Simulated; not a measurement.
# C2H9BOSi: results and run times by method

C2H9BOSi (SMILES BO[SiH](C)C) has 14 atoms, and is taken here as neutral and with spin multiplicity 1. A run at the CCSD(T)/def2-TZVPP level (292 basis functions) needed 4.8 min, on 4 threads of an Arm Neoverse V1. Every run below took under five minutes.

Neighbour distances include: Si–O 1.67 Å, Si–C 1.86 Å, B–O 1.34 Å, Si–H 1.49 Å. Single points, computed with an electronic-structure code. Each run used 4 threads of an Arm Neoverse V1.

| Method | Basis | Energy (hartree) | Correlation energy (hartree) | HOMO–LUMO gap (eV) | Dipole (D) | Wall time | Notes |
| --- | --- | --- | --- | --- | --- | --- | --- |
| PBE-D4 | def2-TZVPP (292 functions) | −470.98179 | – | 5.18 | 1.84 | 3.2 s | also forces |
| r²SCAN-D4 | def2-TZVPP (292 functions) | −471.24445 | – | 5.91 | 1.79 | 6.0 s | also forces |
| PBE0-D4 | def2-TZVPP (292 functions) | −471.03876 | – | 7.64 | – | 3.7 s |  |
| ωB97M-V | def2-TZVPP (292 functions) | −471.26293 | – | 11.82 | 1.73 | 15 s | also forces |
| ωB97X-V | def2-TZVPP (292 functions) | −471.27834 | – | 12.24 | – | 10 s |  |
| B2PLYP | def2-TZVPP (292 functions) | −471.10155 | – | – | – | 7.5 s | 9 frozen orbitals |
| MP2 | def2-QZVPP (568 functions) | −470.54306 | −0.87421 | – | – | 34 s | 9 frozen orbitals |
| CCSD(T) | def2-TZVPP (292 functions) | −470.55364 | −0.90322 | – | – | 4.8 min | 9 frozen orbitals |

On like hardware and at like settings, r²SCAN-D4/def2-TZVPP took about 1.9 times as long as PBE-D4/def2-TZVPP, and ωB97M-V/def2-TZVPP about 4.5 times. No ratio to PBE-D4/def2-TZVPP is drawn for the other higher levels, since the runs differ in settings.

The CCSD(T)/def2-TZVPP run was launched with `dft run in.yaml --threads 4 --pin off --events-out ev --progress --plain --max-ram 10444MiB`.

Each time is the wall time of a single run on a host shared with other jobs, which makes it rough. The times of the program are those of a development build of December 2026. Unless noted, its times include a search for a lower state from other starts. The results hold for the settings shown, and need not be converged.
